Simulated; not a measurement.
# NaTiS2: results and run times by method

The system is a crystal of composition NaTiS2. A run at the r²SCAN level (4 atoms, 12×12×6 k mesh) took 19 s, on 1 thread of an Arm Neoverse V2. Every run below took under a minute.

Cell: 4 atoms, space group P-3m1, edges of 3.557, 3.557 and 6.721 Å, angles of 90°, 90° and 120°, 18.41 Å³ per atom. Single points with forces and stress, run with an electronic-structure code. Settings: a 12×12×6 k mesh; no spin polarisation.

| Method | Basis | Gap (eV) | Pressure (GPa) | Largest force (eV/Å) | Wall time | Hardware |
| --- | --- | --- | --- | --- | --- | --- |
| PBE | PAW, 420 eV | none | −0.2 | 0.025 | 5.7 s | 1 thread, Arm Neoverse V2 |
| PBEsol | PAW, 420 eV | none | −3.3 | 0.180 | 5.4 s | 1 thread, Intel Xeon Platinum 8581C (Emerald Rapids) |
| r²SCAN | PAW, 500 eV | none | −1.2 | 0.010 | 19 s | 1 thread, Arm Neoverse V2 |

No ratio to PBE is drawn for r²SCAN, since the runs differ in settings.

The r²SCAN run was launched with `dft run input.yaml --threads 1 --pin off --max-ram 2560MiB --backend cpu --events-out ev --progress --plain --runs-dir out`.

Times are wall-clock times, each measured once on a host shared with other jobs, which makes it rough. The times of the program are those of a development build of December 2026. Results belong to these settings; their convergence is not shown here.
